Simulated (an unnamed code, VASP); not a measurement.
# How long does r²SCAN take for BGe3Sb3?

The system is a crystal of composition BGe3Sb3. A relaxation of cell and atoms at the r²SCAN+rVV10 level (7 atoms, 4×4×4 k mesh) took 13 min in VASP, with 1 MPI rank on an AMD EPYC (Zen 5).

Starting cell: 7 atoms, space group Pm-3m, edges of 5.400 Å, angles of 90°, 22.50 Å³ per atom. Relaxation of cell and atoms, computed with VASP 6.6.1. Settings: plane waves to 550 eV with PAW (B, Ge_d, Sb); a 4×4×4 k mesh; no spin polarisation. r²SCAN+rVV10 took 13 min with 1 MPI rank on an AMD EPYC (Zen 5). Result: relaxed volume 22.84 Å³/atom, no gap.

The time of r²SCAN+rVV10 includes a first relaxation with PBE, which took 2.2 min.

Starting cell: 7 atoms, space group Pm-3m, edges of 5.510 Å, angles of 90°, 23.89 Å³ per atom. Relaxation of cell and atoms, computed with the unnamed code. Settings: plane waves to 420 eV with PAW; a 4×4×4 k mesh; no spin polarisation; PBEsol. Result: relaxed volume 22.50 Å³/atom, no gap.

Each step of the r²SCAN+rVV10 run was launched with `mpirun -np 1 vasp_std > vasp.out`.

Times are wall-clock times, each measured once on a shared host, where other jobs can slow it. The unnamed code was a development build of December 2026. Results belong to these settings; their convergence is not shown here.
